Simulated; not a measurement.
# CrN4H12F2: results and run times by method

CrN4H12F2 has 19 atoms, and is taken here as neutral and with spin multiplicity 5, which need not be its ground state. A run at the CCSD(T)/def2-SVP level (175 basis functions) finished in 14 s, on one NVIDIA H100 GPU and 2 threads of an AMD EPYC 7R13 (Zen 3), building on an earlier run. Every run below took under a minute.

Neighbour distances: Cr–F 1.89 Å, Cr–N 2.11 Å, N–H 1.03 to 1.06 Å. No bond of normal length joins CrN2H6F2, NH3 and NH3, which come within 1.75 Å. Single points, computed with an electronic-structure code. Settings: unrestricted; no search from other starts; started from an earlier run. Hardware for each run: one NVIDIA H100 GPU and 2 threads of an AMD EPYC 7R13 (Zen 3).

| Method | Basis | Energy (hartree) | Correlation energy (hartree) | Dipole (D) | Wall time | Notes |
| --- | --- | --- | --- | --- | --- | --- |
| PBE-D4 | def2-TZVP (303 functions) | −1470.09225 | – | – | 4.7 s |  |
| r²SCAN-D4 | def2-TZVP (303 functions) | −1470.55546 | – | 0.11 | 5.5 s | also forces |
| HF | def2-TZVP (303 functions) | −1467.36790 | – | – | 4.5 s |  |
| B3LYP-D4 | def2-TZVP (303 functions) | −1470.83977 | – | – | 4.5 s |  |
| PBE0-D4 | def2-TZVP (303 functions) | −1470.12437 | – | 0.11 | 5.5 s | also forces |
| ωB97X-V | def2-TZVP (303 functions) | −1470.49282 | – | – | 9.5 s |  |
| MP2 | def2-TZVP (303 functions) | −1469.15155 | −1.78365 | – | 3.1 s | 11 frozen orbitals |
| RPA@PBE | def2-TZVP (303 functions) | −1470.03775 | −2.81251 | – | 8.0 s | 11 frozen orbitals |
| CCSD(T) | def2-SVP (175 functions) | −1468.19709 | −1.47992 | – | 14 s | 11 frozen orbitals |

No ratio to PBE-D4/def2-TZVP is drawn for the higher levels, because of different settings or a start from an earlier run.

The CCSD(T)/def2-SVP run was launched with `dft run in.yaml --threads 2 --pin off --events-out ev --progress --plain --max-ram 32768MiB --backend cuda --devices 0, --max-vram 18GiB`.

Each time is the wall time of a single run on a shared host, where other jobs can slow it. Other jobs may have used the GPU too. The times of the program are those of a development build of December 2026. Results belong to these settings; their convergence is not shown here.
